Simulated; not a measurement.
# What PBE and PBE0 cost for Mg2Se

Mg2Se has 3 atoms, and is taken here as neutral and with spin multiplicity 1. A run at the PBE0-D4/def2-TZVP level (112 basis functions) needed 1.1 s, on 4 threads of an Arm Neoverse V1. Every run below took under ten seconds.

Neighbour distances: Mg–Se 2.38 Å. Single points, computed with an electronic-structure code. Settings: def2-TZVP (112 functions). Each run used 4 threads of an Arm Neoverse V1.

| Method | Energy (hartree) | HOMO–LUMO gap (eV) | Wall time | Notes |
| --- | --- | --- | --- | --- |
| PBE-D4 | −2801.14117 | 0.42 | 0.85 s | no search from other starts; started from an earlier run |
| r²SCAN-D4 | −2801.67271 | 0.44 | 2.1 s | no search from other starts; started from an earlier run |
| PBE0-D4 | −2801.24434 | 1.24 | 1.1 s |  |

No ratio to PBE-D4 is drawn for r²SCAN-D4 or PBE0-D4, because of different settings or a start from an earlier run.

The PBE0-D4 run was launched with `dft run in.yaml --threads 4 --pin off --events-out ev --progress --plain --max-ram 3916MiB`.

Each time is the wall time of a single run on a shared host, where other jobs can slow it. The program was a development build of December 2026, and later builds may differ in speed. Unless noted, its times include a search for a lower state from other starts. Results belong to these settings; their convergence is not shown here.
